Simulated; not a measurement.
# The cost of calculations on CH3Cl2FSi

CH3Cl2FSi has 8 atoms, and is taken here as neutral and with spin multiplicity 1. A run at the CCSD(T)/def2-TZVPP level (230 basis functions) finished in 7.0 s, on one NVIDIA H100 GPU and 4 threads of an AMD EPYC 7R13 (Zen 3). Every run below took under ten seconds.

Neighbour distances: Si–Cl 2.03 Å, Si–F 1.59 Å, Si–C 1.84 Å, C–H 1.09 Å. The geometry need not be a minimum. Single points, run with an electronic-structure code.

| Method | Basis | Energy (hartree) | Correlation energy (hartree) | HOMO–LUMO gap (eV) | Wall time | Hardware | Notes |
| --- | --- | --- | --- | --- | --- | --- | --- |
| LDA | def2-TZVPP (230 functions) | −1344.80362 | – | – | 1.0 s | 4 threads, AMD EPYC 7R13 (Zen 3) |  |
| PBE-D4 | def2-TZVPP (230 functions) | −1349.27268 | – | – | 1.5 s | 4 threads, AMD EPYC 7R13 (Zen 3) |  |
| B97M-V | def2-TZVPP (230 functions) | −1349.60118 | – | – | 5.0 s | 4 threads, AMD EPYC 7R13 (Zen 3) |  |
| r²SCAN-D4 | def2-TZVPP (230 functions) | −1349.79814 | – | – | 2.7 s | 4 threads, AMD EPYC 7R13 (Zen 3) |  |
| B3LYP-D4 | def2-TZVPP (230 functions) | −1350.00619 | – | – | 2.1 s | 4 threads, AMD EPYC 7R13 (Zen 3) |  |
| PBE0-D4 | def2-TZVPP (230 functions) | −1349.38313 | – | 10.07 | 2.5 s | 4 threads, AMD EPYC 7R13 (Zen 3) |  |
| ωB97M-V | def2-TZVPP (230 functions) | −1349.83850 | – | – | 6.0 s | 4 threads, AMD EPYC 7R13 (Zen 3) |  |
| PBE-QIDH | def2-TZVPP (230 functions) | −1349.11335 | – | – | 4.0 s | 4 threads, AMD EPYC 7R13 (Zen 3) | 17 frozen orbitals |
| MP2 | def2-QZVPP (414 functions) | −1348.32990 | −1.00242 | – | 6.5 s | 1 × NVIDIA H100 + 4 threads, AMD EPYC 7R13 (Zen 3) | 17 frozen orbitals |
| RPA@PBE | def2-TZVPP (230 functions) | −1348.70117 | −1.47572 | – | 3.1 s | 4 threads, AMD EPYC 7R13 (Zen 3) | 17 frozen orbitals |
| CCSD(T) | def2-TZVPP (230 functions) | −1348.28705 | −1.00102 | – | 7.0 s | 1 × NVIDIA H100 + 4 threads, AMD EPYC 7R13 (Zen 3) | 17 frozen orbitals |

With matching settings and hardware, ωB97M-V/def2-TZVPP took about 4.0 times as long as PBE-D4/def2-TZVPP, PBE-QIDH/def2-TZVPP about 2.7 times and RPA@PBE/def2-TZVPP about 2.0 times. No ratio to PBE-D4/def2-TZVPP is drawn for MP2/def2-QZVPP or CCSD(T)/def2-TZVPP, since the runs differ in hardware or settings.

Neighbour distances at the start: Si–Cl 2.03 to 2.04 Å, Si–F 1.59 Å, Si–C 1.84 Å, C–H 1.09 Å. Geometry optimisation, computed with an electronic-structure code. Settings: def2-TZVP (191 functions). PBE0-D4 took 4.7 s on one NVIDIA H100 GPU and 4 threads of an AMD EPYC 7R13 (Zen 3). Result: energy −1349.38181 hartree, dipole 2.12 D.

The CCSD(T)/def2-TZVPP run was launched with `dft run in.yaml --threads 4 --pin off --events-out ev --progress --plain --max-ram 66560MiB --backend cuda --devices 0, --max-vram 37GiB`.

Each time is the wall time of a single run on a host shared with other jobs, which makes it rough. Other jobs may have used the GPU too. The program was a development build of December 2026, and later builds may differ in speed. Unless noted, its times include a search for a lower state from other starts. The results hold for the settings shown, and need not be converged.
